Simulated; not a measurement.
Timings for K8MgTa8O24: PBEsol and HSE06

The system is a supercell of composition K8MgTa8O24. A run at the HSE06 level (41 atoms, 1×1×1 shifted k mesh) took 16 s, on one NVIDIA GB200 GPU and 8 threads of an Arm Neoverse V2. Every run below took under a minute.

Cell: 41 atoms, edges of 7.971 Å, angles of 90°, 12.35 Å³ per atom. Single point with forces, populations and analysis of states, computed with an electronic-structure code. Settings: plane waves to 420 eV with PAW; a 1×1×1 shifted k mesh; spin-polarised; symmetry off. HSE06 took 16 s on one NVIDIA GB200 GPU and 8 threads of an Arm Neoverse V2. Result: gap 0.63 eV, largest force 0.346 eV/Å.

At one k point in this cell, the results of HSE06 may be off.

Starting cell: 41 atoms, edges of 7.971 Å, angles of 90°, 12.35 Å³ per atom. Its atoms' positions may differ from those above. Relaxation of the atoms, computed with an electronic-structure code. Further output: populations. Settings: plane waves to 420 eV with PAW; a 1×1×1 shifted k mesh; no spin polarisation; symmetry off. PBEsol took 25 s on 7 threads of an Arm Neoverse V2. Result: gap 0.07 eV.

The HSE06 run was launched with:
    dft run in.yaml --threads 8 --pin off --max-ram 118750MiB --runs-dir r --events-out ev --progress --plain --backend cuda --devices 0, --max-vram 170GiB

Times are wall-clock times, each measured once on a host shared with other jobs, which makes it rough. Other jobs may have used the GPU too. The program was a development build of December 2026, and later builds may differ in speed. With spin, its times can include a search for a lower state. Gaps lie between the cell's highest filled and lowest empty level on the k mesh. The 1×1×1 mesh is coarse, and a denser one would cost more. Some runs may not have reached the lowest state. The results hold for the settings shown, and need not be converged.
